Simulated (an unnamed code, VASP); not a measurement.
# How long does r²SCAN take for ZnBr?

The system is a periodic cell of composition ZnBr. A run at the r²SCAN level (2 atoms, 10×10×10 k mesh) finished in 3.0 min in VASP, with 1 MPI rank on an AMD EPYC (Zen 3).

Starting cell: 2 atoms, edges of 4.144 Å, angles of 59.7°, 24.99 Å³ per atom. Relaxation of cell and atoms, run with the unnamed code. Further output: fields on a grid. Settings: plane waves to 420 eV with PAW; an 18×18×18 k mesh; no spin polarisation; PBE. Result: relaxed volume 24.99 Å³/atom, no gap.

Another cell: 2 atoms, space group Fm-3m, edges of 4.137 Å, angles of 60°, 25.03 Å³ per atom. Single point, computed with VASP 6.6.1. Settings: plane waves to 550 eV with PAW (Br, Zn); a 10×10×10 k mesh; no spin polarisation. r²SCAN took 3.0 min with 1 MPI rank on an AMD EPYC (Zen 3). Result: no gap, pressure −1.4 GPa.

The time of r²SCAN includes a first step with PBE, which took 48 s.

Each step of the r²SCAN run was launched with `mpirun -np 1 vasp_std > vasp.out`.

Each time is the wall time of a single run on a shared host, where other jobs can slow it. Results belong to these settings; their convergence is not shown here.
